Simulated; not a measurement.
# SbH3Se: results and run times by method

SbH3Se (SMILES [SeH][SbH2]) has 5 atoms, and is taken here as neutral and with spin multiplicity 1. A geometry optimisation at the PBE0-D4/def2-SVPD level (97 basis functions) finished in 24 s, on 1 thread of an Arm Neoverse V2.

Neighbour distances at the start: Sb–Se 2.61 Å, Sb–H 1.73 to 1.74 Å, Se–H 1.49 Å. Geometry optimisations, run with an electronic-structure code. Settings: def2-SVPD (97 functions); core potential. Hardware for each run: 1 thread of an Arm Neoverse V2.

| Method | Energy (hartree) | Dipole (D) | Wall time |
| --- | --- | --- | --- |
| PBE-D4 | −2642.95284 | 1.46 | 18 s |
| PBE0-D4 | −2643.04183 | 1.46 | 24 s |

No cost ratio is given, because of possibly different numbers of steps.

The PBE0-D4 run was launched with `dft run input.yaml --threads 1 --pin off --max-ram 2560MiB --backend cpu --events-out ev --progress --plain --runs-dir out`.

Each time is the wall time of a single run on a host shared with other jobs, which makes it rough. The program was a development build of December 2026, and later builds may differ in speed. Unless noted, its times include a search for a lower state from other starts. Results belong to these settings; their convergence is not shown here.
